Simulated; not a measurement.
# Timings for C2H5CaClSi: HF and r²SCAN

C2H5CaClSi has 10 atoms, and is taken here as neutral and with spin multiplicity 1. A run at the r²SCAN-D4/def2-SVP level (113 basis functions) took 2.4 s, on 2 threads of an Arm Neoverse V2. Every run below took under ten seconds.

Neighbour distances include: Ca–Cl 2.74 Å, Ca–Si 2.98 Å, Si–Cl 2.26 Å, Ca–C 2.31 to 2.36 Å. No bond of normal length joins its 5 pieces, which come within 0.81 Å. Single points, computed with an electronic-structure code. Hardware for each run: 2 threads of an Arm Neoverse V2.
- r²SCAN-D4 (def2-SVP, 113 functions; no search from other starts): 2.4 s; energy −1505.81161 hartree
- HF (STO-3G, 46 functions): 0.20 s; energy −1487.60369 hartree

No cost ratio is given, since the runs differ in settings.

The r²SCAN-D4/def2-SVP run was launched with `dft run input.yaml --threads 2 --pin off --max-ram 4350MiB --events-out events.jsonl --progress --plain --runs-dir runs`.

Times are wall-clock times, each measured once on a shared host, where other jobs can slow it. The times of the program are those of a development build of December 2026. Unless noted, its times include a search for a lower state from other starts. The results hold for the settings shown, and need not be converged.
